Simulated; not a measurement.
# C3H4LiMg: results and run times by method

C3H4LiMg has 9 atoms, and is taken here as neutral and with spin multiplicity 2. A run at the CCSD(T)/def2-SVP level (89 basis functions) took 39 s, on 2 threads of an Arm Neoverse N1. Every run below took under a minute.

Neighbour distances include: Mg–C 2.26 to 2.64 Å, Li–Mg 2.79 Å, C–C 1.24 to 1.46 Å, Li–C 1.96 Å. Single points, computed with an electronic-structure code. Settings: unrestricted. Each run used 2 threads of an Arm Neoverse N1.
- PBE0 (def2-TZVPD, 199 functions; also forces): 20 s; energy −324.01843 hartree, dipole 4.20 D
- MP2 (def2-TZVPP, 200 functions; 4 frozen orbitals): 15 s; energy −323.69079 hartree, correlation energy −0.71515 hartree
- CCSD(T) (def2-SVP, 89 functions; 4 frozen orbitals): 39 s; energy −323.25901 hartree, correlation energy −0.49271 hartree

No ratio to PBE0/def2-TZVPD is drawn for MP2/def2-TZVPP or CCSD(T)/def2-SVP, since the runs differ in settings.

Another geometry was used too. Neighbour distances include: Mg–C 2.39 to 2.70 Å, Li–Mg 2.61 Å, C–C 1.22 to 1.46 Å, Li–C 2.00 Å. Single point, run with an electronic-structure code. Settings: def2-SVP (89 functions); unrestricted; no search from other starts. r²SCAN-D4 took 6.3 s on 2 threads of an Arm Neoverse N1. Result: energy −323.97550 hartree.

The CCSD(T)/def2-SVP run was launched with `dft run input.yaml --threads 2 --pin off --max-ram 4350MiB --events-out events.jsonl --progress --plain --runs-dir runs`.

Each time is the wall time of a single run on a host shared with other jobs, which makes it rough. The program was a development build of December 2026, and later builds may differ in speed. Unless noted, its times include a search for a lower state from other starts. The results hold for the settings shown, and need not be converged.
